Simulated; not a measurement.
# Timings for AlSiH6OCl: PBE and B3LYP

AlSiH6OCl has 10 atoms, and is taken here as neutral and with spin multiplicity 1. A geometry optimisation at the B3LYP/def2-SVP level (98 basis functions) finished in 36 s, on 2 threads of an Intel Xeon Platinum 8488C (Sapphire Rapids). Every run below took under a minute.

Neighbour distances at the start include: Si–O 1.68 Å, Al–O 1.72 Å, Cl–H 1.34 Å, Si–H 1.48 to 1.49 Å. No bond of normal length joins AlSiH5O and HCl, which come within 2.20 Å. Geometry optimisation, run with an electronic-structure code. Settings: def2-SVP (98 functions). B3LYP took 36 s on 2 threads of an Intel Xeon Platinum 8488C (Sapphire Rapids). Result: energy −1070.71748 hartree, dipole 2.75 D.

Neighbour distances at the start include: Si–O 1.68 Å, Al–O 1.72 Å, Cl–H 1.34 Å, Si–H 1.50 to 1.51 Å. No bond of normal length joins AlSiH5O and HCl, which come within 2.20 Å. Geometry optimisation, run with an electronic-structure code. Settings: def2-SVP (98 functions). PBE took 29 s on 2 threads of an Arm Neoverse V1. Result: energy −1070.07414 hartree, dipole 3.03 D.

The B3LYP run was launched with `dft run input.yaml --threads 2 --pin off --max-ram 3072MiB --backend cpu --events-out ev --progress --plain --runs-dir out`.

Each time is the wall time of a single run on a shared host, where other jobs can slow it. The times of the program are those of a development build of December 2026. Unless noted, its times include a search for a lower state from other starts. The results hold for the settings shown, and need not be converged.
